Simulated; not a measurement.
# C4H16HfO8Si: results and run times by method

C4H16HfO8Si has 30 atoms, and is taken here as neutral and with spin multiplicity 1. A run at the MP2/def2-QZVPP level (1298 basis functions) took 37 s, on one NVIDIA H100 GPU and 4 threads of an AMD EPYC 7R13 (Zen 3). Every run below took under a minute.

Neighbour distances include: Hf–Si 3.14 Å, Hf–O 1.93 to 2.26 Å, Si–O 1.65 to 1.88 Å, C–O 1.40 to 1.41 Å. The geometry comes from a search for a transition state. Single points, computed with an electronic-structure code. Settings: core potential. Hardware for each run: one NVIDIA H100 GPU and 4 threads of an AMD EPYC 7R13 (Zen 3).

| Method | Basis | Energy (hartree) | Dipole (D) | Wall time | Notes |
| --- | --- | --- | --- | --- | --- |
| LDA | def2-TZVPP | −1095.09788 | 0.84 | 9.5 s | also forces |
| PBE-D4 | def2-TZVPP | −1101.17533 | 0.82 | 12 s | also forces |
| B97M-V | def2-TZVPP | −1101.89361 | 0.82 | 14 s | also forces |
| r²SCAN-D4 | def2-TZVPP | −1101.76532 | 0.79 | 13 s | also forces |
| B3LYP-D4 | def2-TZVPP | −1102.23223 | 0.78 | 13 s | also forces |
| PBE0-D4 | def2-TZVPP | −1101.18657 | 0.78 | 15 s | also forces |
| ωB97M-V | def2-TZVPP | −1101.79092 | 0.77 | 16 s | also forces |
| B2PLYP | def2-TZVPP | −1101.39032 | – | 7.5 s |  |
| MP2 | def2-QZVPP (1298 functions) | −1100.26912 | – | 37 s |  |
| CCSD(T) | def2-SVP (281 functions) | −1098.38500 | – | 17 s |  |

No ratio to PBE-D4/def2-TZVPP is drawn for the higher levels, because of different settings or a GPU on a shared host.

Each time is the wall time of a single run on a host shared with other jobs, which makes it rough. Other jobs may have used the GPU too. The program was a development build of December 2026, and later builds may differ in speed. Unless noted, its times include a search for a lower state from other starts. The results hold for the settings shown, and need not be converged.
